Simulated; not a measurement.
# Timings for C2H4FGe: HF and r²SCAN

C2H4FGe has 8 atoms, and is taken here with a charge of +1 and with spin multiplicity 1. A run at the r²SCAN-D4/def2-SVP level (94 basis functions) needed 1.6 s, on 2 threads of an Arm Neoverse V1.

Neighbour distances include: Ge–F 2.16 Å, C–F 1.44 Å, C–C 1.30 Å, Ge–H 1.63 Å. Single points, run with an electronic-structure code. Hardware for each run: 2 threads of an Arm Neoverse V1.

| Method | Basis | Energy (hartree) | Wall time | Notes |
| --- | --- | --- | --- | --- |
| r²SCAN-D4 | def2-SVP (94 functions) | −2254.60358 | 1.6 s | no search from other starts |
| HF | STO-3G (37 functions) | −2226.63851 | 0.18 s |  |

No ratio is drawn from the two times, since the runs differ in settings.

The r²SCAN-D4/def2-SVP run was launched with `dft run input.yaml --threads 2 --pin off --max-ram 4350MiB --events-out events.jsonl --progress --plain --runs-dir runs`.

Each time is the wall time of a single run on a shared host, where other jobs can slow it. The program was a development build of December 2026, and later builds may differ in speed. Unless noted, its times include a search for a lower state from other starts. The results hold for the settings shown, and need not be converged.
